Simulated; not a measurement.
# What PBE and CCSD(T) cost for C2H8GeO4

C2H8GeO4 has 15 atoms, and is taken here as neutral and with spin multiplicity 1. A run at the CCSD(T)/def2-SVP level (141 basis functions) took 44 s, on 8 threads of an Arm Neoverse V1. Every run below took under a minute.

Neighbour distances: Ge–O 1.75 to 1.77 Å, C–C 1.40 Å, O–H 0.96 Å, C–H 1.09 Å. No bond of normal length joins GeH3O4, C2H4 and H, which come within 1.32 Å. The geometry comes from a search for a transition state. Single points, computed with an electronic-structure code. Hardware for each run: 8 threads of an Arm Neoverse V1.

| Method | Basis | Energy (hartree) | Dipole (D) | Wall time | Notes |
| --- | --- | --- | --- | --- | --- |
| LDA | def2-TZVPP | −2453.06365 | 1.25 | 2.3 s | also forces |
| PBE-D4 | def2-TZVPP | −2458.38451 | 1.26 | 3.5 s | also forces |
| B97M-V | def2-TZVPP | −2458.62590 | 1.45 | 14 s | also forces |
| r²SCAN-D4 | def2-TZVPP | −2458.91352 | 1.37 | 6.2 s | also forces |
| B3LYP-D4 | def2-TZVPP | −2459.17583 | 1.47 | 6.9 s | also forces |
| PBE0-D4 | def2-TZVPP | −2458.43511 | 1.46 | 6.8 s | also forces |
| ωB97M-V | def2-TZVPP | −2458.86000 | 1.54 | 15 s | also forces |
| B2PLYP | def2-TZVPP | −2458.47777 | – | 9.6 s |  |
| MP2 | def2-TZVPP | −2456.95649 | – | 7.0 s |  |
| CCSD(T) | def2-SVP (141 functions) | −2455.97082 | – | 44 s |  |

With matching settings and hardware, r²SCAN-D4/def2-TZVPP took about 1.8 times as long as PBE-D4/def2-TZVPP, and ωB97M-V/def2-TZVPP about 4.3 times. No ratio to PBE-D4/def2-TZVPP is drawn for B2PLYP/def2-TZVPP, MP2/def2-TZVPP or CCSD(T)/def2-SVP, since the runs differ in settings.

The CCSD(T)/def2-SVP run was launched with `dft run input.yaml --threads 8 --pin off --max-ram 18432MiB --backend cpu --events-out ev --progress --plain --runs-dir out`.

Times are wall-clock times, each measured once on a host shared with other jobs, which makes it rough. The times of the program are those of a development build of December 2026. Unless noted, its times include a search for a lower state from other starts. The results hold for the settings shown, and need not be converged.
